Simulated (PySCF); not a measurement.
# C7H13F3 at 2 levels of theory: results, times and hardware

C7H13F3 (SMILES CC(F)CC(F)CC(C)F) has 23 atoms, and is taken here as neutral and with spin multiplicity 1. An NMR calculation at the PBE0/pcSseg-1 level (235 basis functions) finished in 43 s in PySCF, on 1 thread of an Arm Neoverse V1. Every run below took under five minutes.

Neighbour distances: C–F 1.39 Å, C–C 1.52 to 1.53 Å, C–H 1.09 to 1.10 Å. NMR calculations, run with PySCF 2.14.0 (with in-house routines). Settings: pcSseg-1 (235 functions); density fitting. Each one ran with 1 thread of an Arm Neoverse V1.
- LC-ωPBE (continuum solvent, cyclohexane): 65 s; mean C shielding 133.0 ppm, mean H shielding 29.34 ppm, HOMO–LUMO gap 15.12 eV
- PBE0: 43 s; mean C shielding 128.4 ppm, mean H shielding 29.32 ppm, HOMO–LUMO gap 10.13 eV

No ratio is drawn from the two times, since the runs differ in settings.

Times are wall-clock times, each measured once on a shared host, where other jobs can slow it. The results hold for the settings shown, and need not be converged.
